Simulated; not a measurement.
Timings for CH7AlSi2: PBE0, CCSD(T) and more

CH7AlSi2 has 11 atoms, and is taken here as neutral and with spin multiplicity 1. A run at the CCSD(T)/def2-SVP level (103 basis functions) finished in 3.9 s, on 2 threads of an Intel Xeon 6975P-C (Granite Rapids). Every run below took under ten seconds.

Neighbour distances include: Si–Si 2.37 Å, Al–Si 2.45 to 2.88 Å, Si–C 1.90 Å, Al–C 1.98 Å. Single points, computed with an electronic-structure code. Each one ran with 2 threads of an Intel Xeon 6975P-C (Granite Rapids).

Method   Basis                       Energy (hartree)  Correlation energy (hartree)  HOMO–LUMO gap (eV)  Dipole (D)  Wall time  Notes
PBE0     def2-TZVPD (229 functions)  −863.34043        –                             4.75                1.03        5.7 s      also forces
MP2      def2-TZVPP (255 functions)  −862.24099        −0.49796                      –                   –           5.7 s      16 frozen orbitals
CCSD(T)  def2-SVP (103 functions)    −861.88925        −0.47747                      –                   –           3.9 s      16 frozen orbitals

No ratio to PBE0/def2-TZVPD is drawn for MP2/def2-TZVPP or CCSD(T)/def2-SVP, since the runs differ in settings.

The CCSD(T)/def2-SVP run was launched with:
    dft run input.yaml --threads 2 --pin off --max-ram 4350MiB --events-out events.jsonl --progress --plain --runs-dir runs

Each time is the wall time of a single run on a shared host, where other jobs can slow it. The times of the program are those of a development build of December 2026. Unless noted, its times include a search for a lower state from other starts. Results belong to these settings; their convergence is not shown here.
